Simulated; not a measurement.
# How long does CCSD(T) take for C6H3ClO?

C6H3ClO (SMILES C#Cc1coc(Cl)c1) has 11 atoms, and is taken here as neutral and with spin multiplicity 1. A run at the CCSD(T)/def2-SVP level (131 basis functions) finished in 42 s, on 2 threads of an Arm Neoverse V2. Every run below took under a minute.

Neighbour distances: C–Cl 1.70 Å, C–O 1.35 Å, C–C 1.21 to 1.44 Å, C–H 1.07 to 1.09 Å. Single points, run with an electronic-structure code. Each one ran with 2 threads of an Arm Neoverse V2.

| Method | Basis | Energy (hartree) | Correlation energy (hartree) | Wall time | Notes |
| --- | --- | --- | --- | --- | --- |
| MP2 | def2-TZVPP (301 functions) | −764.67739 | −1.33880 | 17 s | 12 frozen orbitals |
| CCSD(T) | def2-SVP (131 functions) | −763.99347 | −1.15955 | 42 s | 12 frozen orbitals |

No ratio is drawn from the two times, since the runs differ in settings.

Another geometry was used too. Neighbour distances: C–Cl 1.70 Å, C–O 1.34 to 1.35 Å, C–C 1.20 to 1.43 Å, C–H 1.05 to 1.07 Å. Single point, run with an electronic-structure code. Settings: def2-SVP (131 functions); no search from other starts. r²SCAN-D4 took 3.6 s on 2 threads of an Arm Neoverse V2. Result: energy −765.19558 hartree, HOMO–LUMO gap 4.46 eV.

The CCSD(T)/def2-SVP run was launched with `dft run input.yaml --threads 2 --pin off --max-ram 5220MiB --events-out events.jsonl --progress --plain --runs-dir runs`.

Times are wall-clock times, each measured once on a shared host, where other jobs can slow it. The program was a development build of December 2026, and later builds may differ in speed. Unless noted, its times include a search for a lower state from other starts. The results hold for the settings shown, and need not be converged.
